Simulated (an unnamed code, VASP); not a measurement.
# Timings for SrHfCl6: r²SCAN

The system is a crystal of composition SrHfCl6. A relaxation of cell and atoms at the r²SCAN+rVV10 level (8 atoms, 4×4×4 k mesh) needed 47 min in VASP, with 1 MPI rank on an AMD EPYC (Zen 5).

Starting cell: 8 atoms, space group Fm-3m, edges of 7.482 Å, angles of 60°, 37.03 Å³ per atom. Relaxation of cell and atoms, computed with VASP 6.6.1. Settings: plane waves to 550 eV with PAW (Cl, Hf_pv, Sr_sv); a 4×4×4 k mesh; no spin polarisation. r²SCAN+rVV10 took 47 min with 1 MPI rank on an AMD EPYC (Zen 5). Result: relaxed volume 37.30 Å³/atom, gap 4.31 eV.

The time of r²SCAN+rVV10 includes a first relaxation with PBE, which took 8.7 min.

Starting cell: 8 atoms, space group Fm-3m, edges of 6.892 Å, angles of 60°, 28.93 Å³ per atom. Relaxation of cell and atoms, run with the unnamed code. Settings: plane waves to 420 eV with PAW; a 4×4×4 k mesh; no spin polarisation; PBEsol. Result: relaxed volume 37.03 Å³/atom, gap 3.78 eV.

Each step of the r²SCAN+rVV10 run was launched with `mpirun -np 1 vasp_std > vasp.out`.

Each time is the wall time of a single run on a shared host, where other jobs can slow it. The unnamed code was a development build of December 2026. Gaps are read on the k mesh, which can miss the band edges. The results hold for the settings shown, and need not be converged.
